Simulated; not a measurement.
# How long does CCSD(T) take for Na2Pb?

Na2Pb has 3 atoms, and is taken here with a charge of −1 and with spin multiplicity 4, which need not be its ground state. A run at the CCSD(T)/def2-TZVPPD level (126 basis functions) needed 17 s, on 4 threads of an Intel Xeon Platinum 8488C (Sapphire Rapids), building on an earlier run. Every run below took under a minute.

Neighbour distances: Na–Pb 3.26 to 3.28 Å, Na–Na 3.16 Å. Single points, run with an electronic-structure code. Settings: unrestricted; no search from other starts; core potential; started from an earlier run. Each run used 4 threads of an Intel Xeon Platinum 8488C (Sapphire Rapids).

| Method | Basis | Energy (hartree) | Correlation energy (hartree) | Wall time | Notes |
| --- | --- | --- | --- | --- | --- |
| PBE-D4 | def2-TZVPD (126 functions) | −517.30038 | – | 1.3 s |  |
| revPBE-D4 | def2-TZVPD (126 functions) | −517.50030 | – | 1.4 s |  |
| r²SCAN-D4 | def2-TZVPD (126 functions) | −517.52710 | – | 5.5 s |  |
| BHLYP-D4 | def2-TZVPD (126 functions) | −517.35437 | – | 3.9 s |  |
| HSE06-D4 | def2-TZVPD (126 functions) | −517.28622 | – | 3.6 s |  |
| r²SCANh-D4 | def2-TZVPD (126 functions) | −517.49869 | – | 6.0 s |  |
| MP2 | def2-TZVPD (126 functions) | −516.31102 | −0.71282 | 1.9 s | 6 frozen orbitals |
| RPA@PBE | def2-TZVPD (126 functions) | −516.58434 | −1.02875 | 2.4 s | 6 frozen orbitals |
| CCSD(T) | def2-TZVPPD (126 functions) | −516.32106 | −0.72285 | 17 s | 6 frozen orbitals |

No ratio to PBE-D4/def2-TZVPD is drawn for the higher levels, because of different settings or a start from an earlier run. The highest filled level lies above zero in at least one run, where the extra charge is then held only by the finite basis. ⟨S²⟩ of the unrestricted determinant reaches 4.45, against 3.75 for a pure spin state. The T1 diagnostic reaches 0.059, so coupled cluster is less dependable here than usual.

The CCSD(T)/def2-TZVPPD run was launched with `dft run in.yaml --threads 4 --pin off --events-out ev --progress --plain --max-ram 3916MiB`.

Each time is the wall time of a single run on a shared host, where other jobs can slow it. The times of the program are those of a development build of December 2026. Results belong to these settings; their convergence is not shown here.
